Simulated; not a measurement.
# CH3LiOS: results and run times by method

CH3LiOS (SMILES [Li][O]SC) has 7 atoms, and is taken here as neutral and with spin multiplicity 1. A run at the CCSD(T)/def2-TZVPP level (165 basis functions) took 39 s, on 2 threads of an Arm Neoverse V1. Every run below took under a minute.

Neighbour distances: S–O 1.60 Å, C–S 1.79 Å, Li–O 1.60 Å, C–H 1.09 Å. Single points, run with an electronic-structure code. Settings: def2-TZVPP (165 functions). Each one ran with 2 threads of an Arm Neoverse V1.

| Method | Energy (hartree) | Correlation energy (hartree) | HOMO–LUMO gap (eV) | Wall time | Notes |
| --- | --- | --- | --- | --- | --- |
| PBE-D4 | −520.60467 | – | – | 2.5 s |  |
| r²SCAN-D4 | −520.83264 | – | – | 4.4 s |  |
| B3LYP-D4 | −520.96329 | – | – | 2.9 s |  |
| PBE0-D4 | −520.64155 | – | 2.90 | 2.5 s |  |
| ωB97M-V | −520.85355 | – | – | 9.5 s |  |
| CCSD(T) | −520.21792 | −0.69008 | – | 39 s | 7 frozen orbitals |

At the same numerical settings on the same kind of machine, r²SCAN-D4 took about 1.8 times as long as PBE-D4, ωB97M-V about 3.9 times and CCSD(T) about 16 times.

The CCSD(T) run was launched with `dft run in.yaml --threads 2 --pin off --events-out ev --progress --plain --max-ram 4352MiB`.

Times are wall-clock times, each measured once on a host shared with other jobs, which makes it rough. The program was a development build of December 2026, and later builds may differ in speed. Unless noted, its times include a search for a lower state from other starts. The results hold for the settings shown, and need not be converged.
